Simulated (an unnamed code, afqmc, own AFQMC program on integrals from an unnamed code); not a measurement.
# The cost of calculations on C2H6ClOSi2

C2H6ClOSi2 has 12 atoms, and is taken here as neutral and with spin multiplicity 2. A run at the CCSD(T)/def2-TZVPP level (303 basis functions) finished in 29 s in the unnamed code, on one NVIDIA H100 GPU and 1 thread of an AMD EPYC 7R13 (Zen 3).

Neighbour distances include: Si–Cl 2.09 Å, Si–O 1.65 to 1.67 Å, Si–C 1.86 Å, C–C 1.34 Å. Single points, run with the unnamed code. Settings: unrestricted. Hardware for each run: one NVIDIA H100 GPU and 1 thread of an AMD EPYC 7R13 (Zen 3).

| Method | Basis | Energy (hartree) | Correlation energy (hartree) | Wall time | Notes |
| --- | --- | --- | --- | --- | --- |
| PBE | def2-TZVP (240 functions) | −1193.71838 | – | 15 s |  |
| r²SCAN | def2-TZVP (240 functions) | −1194.23481 | – | 13 s |  |
| B3LYP | def2-TZVP (240 functions) | −1194.46137 | – | 15 s |  |
| PBE0 | def2-TZVP (240 functions) | −1193.82263 | – | 12 s |  |
| ωB97M-V | def2-TZVP (240 functions) | −1194.27133 | – | 14 s |  |
| B2PLYP | def2-TZVP (240 functions) | −1193.90374 | – | 18 s | 18 frozen orbitals |
| MP2 | def2-QZVPP (561 functions) | −1192.72474 | −1.03104 | 18 s | 18 frozen orbitals |
| CCSD(T) | def2-TZVPP (303 functions) | −1192.71716 | −1.06206 | 29 s | 18 frozen orbitals |

No ratio to PBE/def2-TZVP is drawn for the higher levels, because of different settings or searches for a lower state.

The geometry is the same as above. Single point, run with afqmc (an in-house AFQMC program). Settings: def2-SVP (126 functions); unrestricted; 35 correlated electrons; integrals made beforehand. AFQMC/CISD (phaseless, with the CISD trial state; statistical error 0.72 millihartree) result: energy −1191.93668 hartree.

The CCSD(T)/def2-TZVPP run was launched with `dft run in.yaml --threads 1 --pin off --events-out ev --progress --plain --max-ram 24576MiB --backend cuda --devices 0, --max-vram 18GiB`.

Each time is the wall time of a single run on a host shared with other jobs, which makes it rough. Other jobs may have used the GPU too. The unnamed code was a development build of December 2026, and later builds may differ in speed. Unless noted, its times include a search for a lower state from other starts. Results belong to these settings; their convergence is not shown here.
